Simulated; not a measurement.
# Cs2Cl2: results and run times by method

Cs2Cl2 has 4 atoms, and is taken here as neutral and with spin multiplicity 1. A run at the CCSD(T)/def2-TZVPP level (156 basis functions) took 9.5 s, on 4 threads of an Arm Neoverse V1, building on an earlier run.

Neighbour distances: Cs–Cs 4.61 Å, Cs–Cl 3.16 Å. Single points, computed with an electronic-structure code. Settings: core potential. Each one ran with 4 threads of an Arm Neoverse V1.

| Method | Basis | Energy (hartree) | Correlation energy (hartree) | HOMO–LUMO gap (eV) | Wall time | Notes |
| --- | --- | --- | --- | --- | --- | --- |
| PBE-D4 | def2-TZVP (132 functions) | −960.59369 | – | 4.12 | 2.0 s | no search from other starts; started from an earlier run |
| revPBE-D4 | def2-TZVP (132 functions) | −960.84900 | – | 4.02 | 2.1 s | no search from other starts; started from an earlier run |
| B97M-V | def2-TZVP (132 functions) | −960.74513 | – | 4.54 | 9.0 s | no search from other starts; started from an earlier run |
| r²SCAN-D4 | def2-TZVP (132 functions) | −960.92275 | – | 5.00 | 4.4 s | no search from other starts; started from an earlier run; also forces |
| HF | def2-SVPD (108 functions) | −958.67096 | – | – | 1.8 s | unrestricted |
| LC-ωPBE | def2-TZVP (132 functions) | −960.75924 | – | 9.44 | 2.1 s | no search from other starts; started from an earlier run |
| PBE0-D4 | def2-TZVP (132 functions) | −960.65676 | – | 5.87 | 2.0 s | no search from other starts; started from an earlier run |
| r²SCANh-D4 | def2-TZVP (132 functions) | −960.90644 | – | 5.57 | 4.2 s | no search from other starts; started from an earlier run |
| B2PLYP | def2-TZVP (132 functions) | −960.53486 | – | – | 3.4 s | 10 frozen orbitals; no search from other starts; started from an earlier run |
| MP2 | def2-TZVP (132 functions) | −959.56132 | −0.59907 | – | 0.85 s | 10 frozen orbitals; no search from other starts; started from an earlier run |
| RPA@PBE | def2-TZVP (132 functions) | −959.87958 | −0.94803 | – | 2.9 s | 10 frozen orbitals; no search from other starts; started from an earlier run |
| CCSD(T) | def2-TZVPP (156 functions) | −959.72326 | −0.75990 | – | 9.5 s | 10 frozen orbitals; no search from other starts; started from an earlier run |

No ratio to PBE-D4/def2-TZVP is drawn for the higher levels, because of different settings or a start from an earlier run.

The CCSD(T)/def2-TZVPP run was launched with `dft run in.yaml --threads 4 --pin off --events-out ev --progress --plain --max-ram 3916MiB`.

Each time is the wall time of a single run on a host shared with other jobs, which makes it rough. The program was a development build of December 2026, and later builds may differ in speed. Unless noted, its times include a search for a lower state from other starts. Results belong to these settings; their convergence is not shown here.
